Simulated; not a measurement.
# BSnHF: results and run times by method

BSnHF (SMILES [BH]=[Sn][F]) has 4 atoms, and is taken here as neutral and with spin multiplicity 2. A run at the r²SCAN-D4/def2-SVP level (59 basis functions) needed 2.5 s, on 1 thread of an Intel Xeon Platinum 8259CL (Cascade Lake).

Neighbour distances: Sn–F 2.08 Å, B–Sn 2.27 Å, B–H 1.16 Å. Single points, computed with an electronic-structure code. Settings: unrestricted. Hardware for each run: 1 thread of an Intel Xeon Platinum 8259CL (Cascade Lake).
- r²SCAN-D4 (def2-SVP, 59 functions; no search from other starts; core potential): 2.5 s; energy −339.43076 hartree
- HF (STO-3G, 38 functions): 6.9 s; energy −6086.12501 hartree

No ratio is drawn from the two times, since the runs differ in settings.

The r²SCAN-D4/def2-SVP run was launched with `dft run input.yaml --threads 1 --pin off --max-ram 2610MiB --events-out events.jsonl --progress --plain --runs-dir runs`.

Times are wall-clock times, each measured once on a host shared with other jobs, which makes it rough. The times of the program are those of a development build of December 2026. Unless noted, its times include a search for a lower state from other starts. The results hold for the settings shown, and need not be converged.
